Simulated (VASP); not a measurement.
Timings for SnP: PBE, r²SCANh and more

The system is a crystal of composition SnP. A run at the r²SCANh-D4 level (2 atoms, 5×5×5 k mesh) needed 15 min in VASP, with 4 MPI ranks on an Intel Xeon Platinum 8375C (Ice Lake).

Cell: 2 atoms, space group I4mm, edges of 4.073 Å, angles of 123.7°, 123.7° and 83.6°, 22.38 Å³ per atom. Single points with forces and stress, run with VASP 6.6.1.

Method      Basis                        k mesh    Gap (eV)  Pressure (GPa)  Largest force (eV/Å)  Net moment (μB)  Wall time  Hardware                                                 Notes
PBE         PAW (P_GW, Sn_d_GW), 450 eV  5×5×5     none      0.9             0.014                 –                23 s       1 MPI rank, AMD EPYC 7R13 (Zen 3)                        no spin polarisation; also fields on a grid
SCAN+rVV10  PAW (P, Sn_d), 520 eV        10×10×10  none      −0.5            0.029                 –                10 min     1 MPI rank, Intel Xeon Platinum 8488C (Sapphire Rapids)  no spin polarisation; also bands on a path
r²SCANh-D4  PAW (P, Sn_d), 440 eV        5×5×5     none      −2.5            0.150                 0.02             15 min     4 MPI ranks, Intel Xeon Platinum 8375C (Ice Lake)        spin-polarised; also populations

No ratio to PBE is drawn for SCAN+rVV10 or r²SCANh-D4, since the runs differ in hardware and settings. The time of r²SCANh-D4 includes a first step with PBE, which took 9.0 s.

Each step of the r²SCANh-D4 run was launched with:
    mpirun -np 4 vasp_std > vasp.out

Times are wall-clock times, each measured once on a host shared with other jobs, which makes it rough. The 5×5×5 mesh is coarse, and a denser one would cost more. Results belong to these settings; their convergence is not shown here.
